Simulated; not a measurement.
# Timings for InSi2H2SF: HF and r²SCAN

InSi2H2SF has 7 atoms, and is taken here as neutral and with spin multiplicity 1. A run at the r²SCAN-D4/def2-SVP level (104 basis functions) took 1.1 s, on 2 threads of an Intel Xeon 6975P-C (Granite Rapids). Every run below took under ten seconds.

Neighbour distances include: In–S 2.83 Å, In–Si 3.09 Å, In–F 2.30 Å, Si–S 2.20 to 2.31 Å. Single points, run with an electronic-structure code. Hardware for each run: 2 threads of an Intel Xeon 6975P-C (Granite Rapids).

| Method | Basis | Energy (hartree) | HOMO–LUMO gap (eV) | Wall time | Notes |
| --- | --- | --- | --- | --- | --- |
| r²SCAN-D4 | def2-SVP (104 functions) | −1268.00286 | 3.02 | 1.1 s | no search from other starts; core potential |
| HF | STO-3G (61 functions) | −6746.40847 | – | 0.64 s |  |

No cost ratio is given, since the runs differ in settings.

The r²SCAN-D4/def2-SVP run was launched with `dft run input.yaml --threads 2 --pin off --max-ram 4350MiB --events-out events.jsonl --progress --plain --runs-dir runs`.

Each time is the wall time of a single run on a host shared with other jobs, which makes it rough. The program was a development build of December 2026, and later builds may differ in speed. Unless noted, its times include a search for a lower state from other starts. The results hold for the settings shown, and need not be converged.
